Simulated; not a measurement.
# The cost of calculations on CH4BeOS

CH4BeOS (SMILES [BeH][O]CS) has 8 atoms, and is taken here as neutral and with spin multiplicity 1. A run at the CCSD(T)/def2-TZVP level (142 basis functions) finished in 34 s, on 1 thread of an Arm Neoverse V1. Every run below took under a minute.

Neighbour distances include: C–S 1.85 Å, C–O 1.34 Å, Be–O 1.38 Å, S–H 1.33 Å. Single points, run with an electronic-structure code. Hardware for each run: 1 thread of an Arm Neoverse V1.

| Method | Basis | Energy (hartree) | Wall time | Notes |
| --- | --- | --- | --- | --- |
| r²SCAN-D4 | def2-SVP (75 functions) | −528.37324 | 2.1 s | no search from other starts |
| HF | STO-3G (28 functions) | −521.24815 | 0.22 s |  |

No cost ratio is given, since the runs differ in settings.

Another geometry was used too. Neighbour distances include: C–S 1.83 Å, C–O 1.37 Å, Be–O 1.42 Å, S–H 1.35 Å. Single point, computed with an electronic-structure code. Settings: def2-TZVP (142 functions). CCSD(T) (7 frozen orbitals) took 34 s on 1 thread of an Arm Neoverse V1. Result: energy −528.03691 hartree, correlation energy −0.71068 hartree.

The CCSD(T)/def2-TZVP run was launched with `dft run input.yaml --threads 1 --pin off --max-ram 2610MiB --events-out events.jsonl --progress --plain --runs-dir runs`.

Times are wall-clock times, each measured once on a shared host, where other jobs can slow it. The program was a development build of December 2026, and later builds may differ in speed. Unless noted, its times include a search for a lower state from other starts. The results hold for the settings shown, and need not be converged.
